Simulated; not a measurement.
# Ca7ZrN6 at 2 levels of theory: results, times and hardware

The system is a periodic cell of composition Ca7ZrN6. A run at the r²SCAN level (28 atoms, 5×5×5 k mesh) took 8.3 min, on 2 threads of an Intel Xeon at 2.5 GHz (Skylake/Cascade Lake). Every run below took under ten minutes.

Cell: 28 atoms, space group Ibam, edges of 9.367 Å, angles of 140.1°, 102° and 91.5°, 17.61 Å³ per atom. Single points with forces, stress, populations and field gradients, run with an electronic-structure code. Settings: a 5×5×5 k mesh; no spin polarisation. Hardware for each run: 2 threads of an Intel Xeon at 2.5 GHz (Skylake/Cascade Lake).
- PBE (plane waves to 420 eV with PAW): 5.8 min; gap 1.18 eV, pressure −0.4 GPa, largest force 0.221 eV/Å
- r²SCAN (plane waves to 500 eV with PAW): 8.3 min; gap 1.54 eV, pressure −1.8 GPa, largest force 0.316 eV/Å

No ratio is drawn from the two times, since the runs differ in settings.

The r²SCAN run was launched with `dft run input.yaml --threads 2 --pin off --max-ram 5120MiB --backend cpu --events-out ev --progress --plain --runs-dir out`.

Each time is the wall time of a single run on a host shared with other jobs, which makes it rough. The times of the program are those of a development build of December 2026. Gaps are read on the k mesh, which can miss the band edges. Results belong to these settings; their convergence is not shown here.
